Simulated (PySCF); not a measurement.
# C4H20O5Si5 at 2 levels of theory: results, times and hardware

C4H20O5Si5 (SMILES CO[SiH2]O[SiH](C)O[SiH](O[SiH3])O[SiH](C)C) has 34 atoms, and is taken here as neutral and with spin multiplicity 1. An NMR calculation at the B3LYP/6-31G* level (256 basis functions) finished in 1.8 min in PySCF, on 1 thread of an Arm Neoverse V1. Every run below took under five minutes.

Neighbour distances include: Si–O 1.60 to 1.67 Å, Si–C 1.91 Å, C–O 1.40 Å, Si–H 1.43 to 1.45 Å. NMR calculation, computed with PySCF 2.14.0 (with in-house routines). Settings: 6-31G* (256 functions); density fitting. B3LYP took 1.8 min on 1 thread of an Arm Neoverse V1. Result: mean C shielding 175.1 ppm, mean H shielding 29.56 ppm, HOMO–LUMO gap 7.88 eV.

The geometry is the same as above. Single point, run with PySCF 2.14.0 (with in-house routines). Settings: 6-31G* (256 functions); density fitting. LC-ωPBE took 2.0 min on 1 thread of an Arm Neoverse V1. Result: energy −1987.56524 hartree, HOMO–LUMO gap 13.30 eV, dipole 1.49 D.

Each time is the wall time of a single run on a host shared with other jobs, which makes it rough. Results belong to these settings; their convergence is not shown here.
